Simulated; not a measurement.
The cost of calculations on SiAs

SiAs has 2 atoms, and is taken here as neutral and with spin multiplicity 4, which need not be its ground state. A run at the CCSDT(Q)/cc-pVDZ level (45 basis functions) took 23 s, on 1 thread of an Arm Neoverse V1. Every run below took under a minute.

Neighbour distances: Si–As 2.45 Å. Single points, run with an electronic-structure code. Settings: cc-pVDZ (45 functions). Hardware for each run: 1 thread of an Arm Neoverse V1.

Method               Energy (hartree)  Correlation energy (hartree)  Wall time  Notes
PBE                  −2524.73166       –                             6.0 s      unrestricted
r²SCAN               −2525.17373       –                             17 s       unrestricted
HF                   −2523.03130       –                             3.1 s      unrestricted
B3LYP                −2525.27336       –                             4.5 s      unrestricted
PBE0                 −2524.82288       –                             2.9 s      unrestricted
ωB97M-V              −2525.07324       –                             10 s       unrestricted
PBE-QIDH             −2524.34505       –                             3.6 s      19 frozen orbitals; unrestricted
MP2                  −2523.15088       −0.11958                      4.5 s      19 frozen orbitals; unrestricted; also forces
RPA@PBE              −2523.26695       −0.25972                      12 s       19 frozen orbitals; unrestricted
FIC-NEVPT4(SD)(5,7)  −2523.18384       –                             9.0 s      frozen core; restricted open-shell
CCSD(T)              −2523.18982       −0.15852                      15 s       19 frozen orbitals; unrestricted
CCSDT                −2523.20712       −0.17581                      38 s       14 frozen orbitals; unrestricted
CCSDT(Q)             −2523.19151       −0.16021                      23 s       19 frozen orbitals; unrestricted

No ratio to PBE is drawn for the higher levels, because of different settings or searches for a lower state. CCSDT(Q) lies 1.69 millihartree below CCSD(T).

The CCSDT(Q) run was launched with:
    dft run in.yaml --threads 1 --pin off --events-out ev --progress --plain --max-ram 2393MiB

Each time is the wall time of a single run on a shared host, where other jobs can slow it. The program was a development build of December 2026, and later builds may differ in speed. Unless noted, its times include a search for a lower state from other starts. The results hold for the settings shown, and need not be converged.
